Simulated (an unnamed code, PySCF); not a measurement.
# The cost of calculations on C2H5FSi

C2H5FSi (SMILES FC1C[SiH2]1) has 9 atoms, and is taken here as neutral and with spin multiplicity 1. A run at the CCSD(T)/def2-TZVPP level (205 basis functions) finished in 76 s in the unnamed code, on 2 threads of an Arm Neoverse V1.

Neighbour distances include: Si–C 1.86 Å, C–F 1.37 Å, C–C 1.52 Å, Si–H 1.48 Å. Single points, run with the unnamed code. Each one ran with 2 threads of an Arm Neoverse V1.

| Method | Basis | Energy (hartree) | Correlation energy (hartree) | HOMO–LUMO gap (eV) | Dipole (D) | Wall time | Notes |
| --- | --- | --- | --- | --- | --- | --- | --- |
| LDA | def2-TZVPP (205 functions) | −466.04056 | – | 5.00 | – | 1.4 s |  |
| BLYP-D4 | def2-TZVPP (205 functions) | −468.53880 | – | 5.01 | – | 2.3 s |  |
| B97M-V | def2-TZVPP (205 functions) | −468.47196 | – | 5.48 | – | 11 s |  |
| r²SCAN-D4 | def2-TZVPP (205 functions) | −468.46434 | – | 5.56 | 1.67 | 6.0 s | also forces |
| HSE06-D4 | def2-TZVPP (205 functions) | −468.25456 | – | 6.28 | – | 3.1 s |  |
| PBE0-D4 | def2-TZVPP (205 functions) | −468.27039 | – | 7.06 | – | 3.1 s |  |
| r²SCAN0-D4 | def2-TZVPP (205 functions) | −468.43900 | – | 7.39 | – | 5.0 s |  |
| B2PLYP | def2-TZVPP (205 functions) | −468.32846 | – | – | – | 6.0 s | 8 frozen orbitals |
| MP2 | def2-QZVPP (391 functions) | −467.81372 | −0.76184 | – | – | 20 s | 8 frozen orbitals |
| RPA@PBE | def2-TZVPP (205 functions) | −468.15067 | −1.16503 | – | – | 5.5 s | 8 frozen orbitals |
| CCSD(T) | def2-TZVPP (205 functions) | −467.80487 | −0.77002 | – | – | 76 s | 8 frozen orbitals |

At the same numerical settings on the same kind of machine, B2PLYP/def2-TZVPP took about 4.3 times as long as LDA/def2-TZVPP, RPA@PBE/def2-TZVPP about 3.9 times and CCSD(T)/def2-TZVPP about 54 times. No ratio to LDA/def2-TZVPP is drawn for r²SCAN-D4/def2-TZVPP or MP2/def2-QZVPP, since the runs differ in settings.

Another geometry was used too. Neighbour distances include: Si–C 1.89 to 1.90 Å, C–F 1.38 Å, C–C 1.53 Å, Si–H 1.45 Å. NMR calculations with field gradients, run with PySCF 2.14.0 (with in-house routines). Settings: density fitting. Each one ran with 1 thread of an Intel Xeon at 2.5 GHz.

| Method | Basis | Mean C shielding (ppm) | Mean H shielding (ppm) | HOMO–LUMO gap (eV) | Notes |
| --- | --- | --- | --- | --- | --- |
| PBE | IGLO-III (199 functions) | 137.7 | 29.06 | 5.00 | also a triplet excitation |
| PBE0 | pcSseg-1 (100 functions) | 146.8 | 29.12 | 7.08 |  |

The CCSD(T)/def2-TZVPP run was launched with `dft run in.yaml --threads 2 --pin off --events-out ev --progress --plain --max-ram 4352MiB`.

Times are wall-clock times, each measured once on a shared host, where other jobs can slow it. The times of the unnamed code are those of a development build of December 2026. Unless noted, its times include a search for a lower state from other starts. The results hold for the settings shown, and need not be converged.
